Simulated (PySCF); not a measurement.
# C6H8O at 3 levels of theory: results, times and hardware

C6H8O (SMILES CC=C=CC(C)=O) has 15 atoms, and is taken here as neutral and with spin multiplicity 1. An NMR calculation at the PBE0/pcSseg-1 level (159 basis functions) finished in 20 s in PySCF, on 1 thread of an AMD EPYC 7R13 (Zen 3).

Neighbour distances: C–O 1.21 Å, C–C 1.29 to 1.51 Å, C–H 1.08 to 1.09 Å. NMR calculations, computed with PySCF 2.14.0 (with in-house routines). Settings: density fitting. Each one ran with 1 thread of an AMD EPYC 7R13 (Zen 3).
- HCTH407 (aug-pcSseg-1, 254 functions; also field gradients and a triplet excitation): 58 s; mean C shielding 75.3 ppm, mean H shielding 28.56 ppm, HOMO–LUMO gap 3.26 eV
- KT3 (pcSseg-1, 159 functions): 24 s; mean C shielding 81.3 ppm, mean H shielding 28.81 ppm, HOMO–LUMO gap 3.40 eV
- PBE0 (pcSseg-1, 159 functions; also field gradients and fields on a grid): 20 s; mean C shielding 75.1 ppm, mean H shielding 28.69 ppm, HOMO–LUMO gap 5.71 eV

No ratio to HCTH407/aug-pcSseg-1 is drawn for PBE0/pcSseg-1, since the runs differ in settings.

Each time is the wall time of a single run on a shared host, where other jobs can slow it. Results belong to these settings; their convergence is not shown here.
